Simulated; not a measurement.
# How long does r²SCAN take for SiHSO?

SiHSO has 4 atoms, and is taken here with a charge of +1 and with spin multiplicity 3, which need not be its ground state. A run at the r²SCAN-D4/def2-SVP level (55 basis functions) took 1.1 s, on 1 thread of an Intel Xeon 6975P-C (Granite Rapids). Every run below took under ten seconds.

Neighbour distances: Si–O 1.52 Å, S–H 1.35 Å. No bond of normal length joins SiO and HS, which come within 2.23 Å. Single points, computed with an electronic-structure code. Settings: unrestricted. Hardware for each run: 1 thread of an Intel Xeon 6975P-C (Granite Rapids).
- r²SCAN-D4 (def2-SVP, 55 functions; no search from other starts): 1.1 s; energy −762.77545 hartree
- HF (STO-3G, 24 functions): 0.18 s; energy −752.94905 hartree

No cost ratio is given, since the runs differ in settings.

The r²SCAN-D4/def2-SVP run was launched with `dft run input.yaml --threads 1 --pin off --max-ram 2610MiB --events-out events.jsonl --progress --plain --runs-dir runs`.

Each time is the wall time of a single run on a shared host, where other jobs can slow it. The program was a development build of December 2026, and later builds may differ in speed. Unless noted, its times include a search for a lower state from other starts. Results belong to these settings; their convergence is not shown here.
